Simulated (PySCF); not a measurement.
# C4H3F3O2: results and run times by method

C4H3F3O2 (SMILES O=COCC(F)=C(F)F) has 12 atoms, and is taken here as neutral and with spin multiplicity 1. An NMR calculation at the PBE0/pcSseg-1 level (168 basis functions) finished in 13 s in PySCF, on 1 thread of an AMD EPYC 9R45 (Zen 5).

Neighbour distances: C–F 1.32 to 1.35 Å, C–O 1.19 to 1.43 Å, C–C 1.33 to 1.50 Å, C–H 1.09 to 1.10 Å. NMR calculations, run with PySCF 2.14.0 (with in-house routines). Settings: pcSseg-1 (168 functions); density fitting. Each one ran with 1 thread of an AMD EPYC 9R45 (Zen 5).
- B97-2: 9.0 s; mean C shielding 55.7 ppm, mean H shielding 25.80 ppm, HOMO–LUMO gap 7.05 eV
- PBE0 (also field gradients and fields on a grid): 13 s; mean C shielding 54.4 ppm, mean H shielding 25.68 ppm, HOMO–LUMO gap 7.39 eV

No ratio is drawn from the two times, since the runs differ in settings.

Each time is the wall time of a single run on a shared host, where other jobs can slow it. Results belong to these settings; their convergence is not shown here.
